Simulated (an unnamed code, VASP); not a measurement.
# How long does r²SCAN take for Au6Zn3Se3?

The system is an interface cell of composition Au6Zn3Se3. A relaxation of the atoms and part of the cell at the r²SCAN level (12 atoms, 9×9×2 k mesh) finished in 16 min in the unnamed code, on 8 threads of an AMD EPYC 7R43 (Zen 3).

Cell: 12 atoms, edges of 3.937, 3.937 and 15.163 Å, angles of 90°. Single points with forces and stress, run with VASP 6.6.1. Settings: plane waves to 400 eV with PAW (Au, Se, Zn); no spin polarisation. Each one ran with 1 MPI rank on an AMD EPYC (Zen 5).
- LDA (9×9×2 mesh): no gap, largest force 0.030 eV/Å
- PBEsol (9×9×2 shifted mesh): no gap, largest force 0.144 eV/Å

Another structure of this composition, at the start: 12 atoms, edges of 4.006, 4.006 and 15.735 Å, angles of 90°. Relaxation of the atoms and part of the cell, run with the unnamed code. Further output: populations and fields on a grid. Settings: plane waves to 500 eV with PAW; a 9×9×2 k mesh; no spin polarisation. r²SCAN took 16 min on 8 threads of an AMD EPYC 7R43 (Zen 3). Result: no gap.

The r²SCAN run was launched with `dft run input.yaml --threads 8 --pin off --max-ram 20480MiB --backend cpu --events-out ev --progress --plain --runs-dir out`.

Each time is the wall time of a single run on a shared host, where other jobs can slow it. The unnamed code was a development build of December 2026, and later builds may differ in speed. The results hold for the settings shown, and need not be converged.
